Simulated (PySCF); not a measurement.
How long does PBE0 take for C5H9NSi?

C5H9NSi (SMILES CC1=CC=C[SiH]1N) has 16 atoms, and is taken here as neutral and with spin multiplicity 1. An NMR calculation at the PBE0/pcSseg-1 level (171 basis functions) took 43 s in PySCF, on 1 thread of an Arm Neoverse N1. Every run below took under a minute.

Neighbour distances include: Si–N 1.73 Å, Si–C 1.87 to 1.90 Å, C–C 1.35 to 1.49 Å, Si–H 1.50 Å. NMR calculations, run with PySCF 2.14.0 (with in-house routines). Settings: pcSseg-1 (171 functions); density fitting. Each one ran with 1 thread of an Arm Neoverse N1.

Method  Mean C shielding (ppm)  Mean H shielding (ppm)  HOMO–LUMO gap (eV)  Wall time  Notes
KT3     71.1                    28.05                   3.07                51 s
PBE0    62.4                    27.73                   4.96                43 s       continuum solvent, chloroform; also field gradients and a triplet excitation

No ratio is drawn from the two times, since the runs differ in settings.

Times are wall-clock times, each measured once on a host shared with other jobs, which makes it rough. Results belong to these settings; their convergence is not shown here.
